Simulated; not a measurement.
How long does r²SCAN take for C2FLiS?

C2FLiS has 5 atoms, and is taken here as neutral and with spin multiplicity 1. A run at the r²SCAN-D4/def2-SVP level (69 basis functions) needed 2.2 s, on 1 thread of an Arm Neoverse V1.

Neighbour distances include: C–S 1.69 Å, Li–S 2.17 Å, C–F 1.31 Å, C–C 1.21 Å. Single points, computed with an electronic-structure code. Each run used 1 thread of an Arm Neoverse V1.

Method     Basis                    Energy (hartree)  Wall time  Notes
r²SCAN-D4  def2-SVP (69 functions)  −581.32046        2.2 s      no search from other starts
HF         STO-3G (29 functions)    −573.29455        0.16 s

No ratio is drawn from the two times, since the runs differ in settings.

The r²SCAN-D4/def2-SVP run was launched with:
    dft run input.yaml --threads 1 --pin off --max-ram 2610MiB --events-out events.jsonl --progress --plain --runs-dir runs

Each time is the wall time of a single run on a shared host, where other jobs can slow it. The program was a development build of December 2026, and later builds may differ in speed. Unless noted, its times include a search for a lower state from other starts. Results belong to these settings; their convergence is not shown here.
